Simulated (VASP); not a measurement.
# The cost of calculations on Al33N31

The system is a supercell of composition Al33N31. A run at the HSE06 level (64 atoms, 1×1×1 shifted k mesh) took 26 min in VASP, with 1 MPI rank on an Intel Xeon Platinum 8488C (Sapphire Rapids).

Cell: 64 atoms, edges of 8.755 Å, angles of 90°, 10.49 Å³ per atom. Single points with forces and stress, computed with VASP 6.6.1. Settings: plane waves to 520 eV with PAW (Al, N); a 1×1×1 shifted k mesh; no spin polarisation; symmetry off. Each run used 1 MPI rank on an Intel Xeon Platinum 8488C (Sapphire Rapids).

| Method | Gap (eV) | Pressure (GPa) | Largest force (eV/Å) | Wall time | Notes |
| --- | --- | --- | --- | --- | --- |
| PBEsol | 1.06 | 4.8 | 0.046 | 5.3 min | also fields on a grid |
| HSE06 | 1.90 | 2.9 | 0.249 | 26 min | PRECFOCK = Fast |

No cost ratio is given, since the runs differ in settings. The gap is 0.84 eV wider with HSE06 than with PBEsol. The time of HSE06 includes a first step with PBE, which took 6.7 min.

Each step of the HSE06 run was launched with `mpirun -np 1 vasp_std > vasp.out`.

Each time is the wall time of a single run on a host shared with other jobs, which makes it rough. Gaps lie between the cell's highest filled and lowest empty level on the k mesh. The 1×1×1 mesh is coarse, and a denser one would cost more. The results hold for the settings shown, and need not be converged.
